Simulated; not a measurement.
Si2NHClF at 2 levels of theory: results, times and hardware

Si2NHClF (SMILES N=[Si]=[Si](F)Cl) has 6 atoms, and is taken here as neutral and with spin multiplicity 1. A run at the r²SCAN-D4/def2-SVP level (87 basis functions) needed 1.4 s, on 1 thread of an Intel Xeon 6975P-C (Granite Rapids). Every run below took under ten seconds.

Neighbour distances include: Si–Cl 2.07 Å, Si–Si 2.25 Å, Si–F 1.64 Å, Si–N 1.60 Å. Single points, run with an electronic-structure code. Each one ran with 1 thread of an Intel Xeon 6975P-C (Granite Rapids).

Method     Basis                    Energy (hartree)  HOMO–LUMO gap (eV)  Wall time  Notes
r²SCAN-D4  def2-SVP (87 functions)  −1193.81101       2.19                1.4 s      no search from other starts
HF         STO-3G (38 functions)    −1178.09934       –                   0.18 s

No cost ratio is given, since the runs differ in settings.

The r²SCAN-D4/def2-SVP run was launched with:
    dft run input.yaml --threads 1 --pin off --max-ram 2610MiB --events-out events.jsonl --progress --plain --runs-dir runs

Times are wall-clock times, each measured once on a shared host, where other jobs can slow it. The times of the program are those of a development build of December 2026. Unless noted, its times include a search for a lower state from other starts. The results hold for the settings shown, and need not be converged.
